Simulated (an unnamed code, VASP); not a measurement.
# CaSi23O47 at 3 levels of theory: results, times and hardware

The system is a supercell of composition CaSi23O47 with a charge of −1 per cell. A run at the HSE06 level (71 atoms, 1×1×1 k mesh) took 2.1 min in the unnamed code, on 8 threads of an Intel Xeon Platinum 8259CL (Cascade Lake), building on an earlier run.

Cell: 71 atoms, edges of 10.042, 10.042 and 11.019 Å, angles of 90°, 90° and 120°, 13.55 Å³ per atom. Single points with forces, run with the unnamed code. Settings: a 1×1×1 k mesh; spin-polarised; total moment held. Each run used 8 threads of an Intel Xeon Platinum 8259CL (Cascade Lake).
- PBE (plane waves to 420 eV with PAW (an earlier set); started from an earlier run): 4.8 s; gap 1.78 eV, largest force 0.026 eV/Å, net moment 1.00 μB
- r²SCAN (plane waves to 500 eV with PAW (an earlier set)): 23 s; gap 2.65 eV, largest force 0.554 eV/Å, net moment 1.00 μB
- HSE06 (plane waves to 420 eV with PAW (an earlier set); started from an earlier run; also populations, field gradients and analysis of states): 2.1 min; gap 3.24 eV, largest force 0.713 eV/Å, net moment 1.00 μB

No ratio to PBE is drawn for r²SCAN or HSE06, since the runs differ in settings. From PBE to HSE06 the gap goes from 1.78 to 3.24 eV.

The cell is the same as above. Single points with forces, stress and populations, computed with VASP 6.6.1. Settings: a 1×1×1 k mesh; spin-polarised; total moment held.
- PBE (plane waves to 520 eV with PAW (Ca_sv, O, Si)): largest force 0.104 eV/Å, net moment 1.00 μB
- r²SCAN (plane waves to 580 eV with PAW (Ca_sv, O, Si); also fields on a grid): largest force 0.533 eV/Å, net moment 1.00 μB

The HSE06 run was launched with `dft run input.yaml --threads 8 --pin off --max-ram 19783MiB --backend cpu --events-out ev --progress --plain --runs-dir out`.

Each time is the wall time of a single run on a shared host, where other jobs can slow it. The times of the unnamed code are those of a development build of December 2026. With spin, its times can include a search for a lower state. Gaps lie between the cell's highest filled and lowest empty level on the k mesh. The 1×1×1 mesh is coarse, and a denser one would cost more. The results hold for the settings shown, and need not be converged.
